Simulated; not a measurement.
# GaSiH3Cl2 at 3 levels of theory: results, times and hardware

GaSiH3Cl2 has 7 atoms, and is taken here as neutral and with spin multiplicity 3, which need not be its ground state. A run at the PBE0-D4/def2-TZVP level (177 basis functions) needed 7.5 s, on 4 threads of an Arm Neoverse V1. Every run below took under ten seconds.

Neighbour distances: Ga–Cl 2.17 Å, Ga–Si 2.40 Å, Si–H 1.50 Å. Single points, computed with an electronic-structure code. Settings: def2-TZVP (177 functions); unrestricted; no search from other starts. Each run used 4 threads of an Arm Neoverse V1.
- PBE-D4 (started from an earlier run): 3.5 s; energy −3135.73177 hartree
- r²SCAN-D4 (started from an earlier run): 9.0 s; energy −3136.45064 hartree
- PBE0-D4: 7.5 s; energy −3135.86697 hartree

No ratio to PBE-D4 is drawn for r²SCAN-D4 or PBE0-D4, because of different settings or a start from an earlier run.

The PBE0-D4 run was launched with `dft run in.yaml --threads 4 --pin off --events-out ev --progress --plain --max-ram 3916MiB`.

Times are wall-clock times, each measured once on a shared host, where other jobs can slow it. The times of the program are those of a development build of December 2026. Results belong to these settings; their convergence is not shown here.
